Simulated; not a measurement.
What HF and r²SCAN cost for InAlSiNH3

InAlSiNH3 has 7 atoms, and is taken here as neutral and with spin multiplicity 1. A run at the r²SCAN-D4/def2-SVP level (91 basis functions) needed 7.2 s, on 1 thread of an AMD EPYC (Zen 3). Every run below took under ten seconds.

Neighbour distances include: In–Al 2.88 Å, In–N 2.28 Å, Si–N 1.61 Å, Al–N 1.88 Å. Single points, computed with an electronic-structure code. Each run used 1 thread of an AMD EPYC (Zen 3).

Method     Basis                    Energy (hartree)  HOMO–LUMO gap (eV)  Wall time  Notes
r²SCAN-D4  def2-SVP (91 functions)  −778.40709        3.25                7.2 s      no search from other starts; core potential
HF         STO-3G (53 functions)    −6262.93779       –                   2.4 s

No cost ratio is given, since the runs differ in settings.

The r²SCAN-D4/def2-SVP run was launched with:
    dft run input.yaml --threads 1 --pin off --max-ram 2610MiB --events-out events.jsonl --progress --plain --runs-dir runs

Each time is the wall time of a single run on a shared host, where other jobs can slow it. The times of the program are those of a development build of December 2026. Unless noted, its times include a search for a lower state from other starts. Results belong to these settings; their convergence is not shown here.
